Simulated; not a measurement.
# What PBE and B2PLYP cost for MgPH

MgPH has 3 atoms, and is taken here with a charge of +1 and with spin multiplicity 2. A run at the B2PLYP/def2-QZVPP level (163 basis functions) finished in 27 s, on 1 thread of an Arm Neoverse V1. Every run below took under five minutes.

Neighbour distances: Mg–P 2.46 Å, Mg–H 1.70 Å. Single points, computed with an electronic-structure code. Settings: def2-QZVPP (163 functions); unrestricted. Each one ran with 1 thread of an Arm Neoverse V1.

| Method | Energy (hartree) | Wall time | Notes |
| --- | --- | --- | --- |
| BLYP | −541.67945 | 55 s |  |
| PBE | −541.37868 | 45 s |  |
| B97M-V | −541.52612 | 2.0 min |  |
| r²SCAN | −541.60773 | 99 s |  |
| HF | −540.62605 | 23 s |  |
| B3LYP | −541.70312 | 71 s |  |
| PBE0 | −541.42143 | 42 s |  |
| ωB97M-V | −541.61325 | 83 s |  |
| B2PLYP | −541.42139 | 27 s | 10 frozen orbitals |

No ratio to PBE is drawn for the higher levels, because of searches for a lower state. ⟨S²⟩ of the unrestricted determinant reaches 1.72, against 0.75 for a pure spin state.

The B2PLYP run was launched with `dft run in.yaml --threads 1 --pin off --events-out ev --progress --plain --max-ram 2393MiB`.

Each time is the wall time of a single run on a host shared with other jobs, which makes it rough. The program was a development build of December 2026, and later builds may differ in speed. Unless noted, its times include a search for a lower state from other starts. Results belong to these settings; their convergence is not shown here.
